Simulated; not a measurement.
# What r²SCAN and CCSD(T) cost for CH3Cl3SeZr

CH3Cl3SeZr has 9 atoms, and is taken here as neutral and with spin multiplicity 3, which need not be its ground state. A run at the CCSD(T)/def2-SVP level (146 basis functions) took 7.5 min, on 2 threads of an Arm Neoverse V1. Every run below took under ten minutes.

Neighbour distances: Zr–Se 2.54 Å, Zr–Cl 2.34 to 2.35 Å, Zr–C 2.81 Å, C–H 1.09 Å. Single points, computed with an electronic-structure code. Settings: unrestricted; core potential. Each one ran with 2 threads of an Arm Neoverse V1.
- MP2 (def2-TZVPP, 303 functions; 25 frozen orbitals): 2.7 min; energy −3866.10409 hartree, correlation energy −1.31825 hartree
- CCSD(T) (def2-SVP, 146 functions; 25 frozen orbitals): 7.5 min; energy −3865.02705 hartree, correlation energy −1.06614 hartree

No cost ratio is given, since the runs differ in settings.

Another geometry was used too. Neighbour distances: Zr–Se 2.62 Å, Zr–Cl 2.29 to 2.30 Å, Zr–C 2.29 Å, C–H 1.10 Å. Single point, computed with an electronic-structure code. Settings: def2-SVP (146 functions); unrestricted; no search from other starts; core potential. r²SCAN-D4 took 1.7 min on 2 threads of an Arm Neoverse V1. Result: energy −3868.46508 hartree.

The CCSD(T)/def2-SVP run was launched with `dft run input.yaml --threads 2 --pin off --max-ram 6090MiB --events-out events.jsonl --progress --plain --runs-dir runs`.

Times are wall-clock times, each measured once on a shared host, where other jobs can slow it. The times of the program are those of a development build of December 2026. Unless noted, its times include a search for a lower state from other starts. The results hold for the settings shown, and need not be converged.
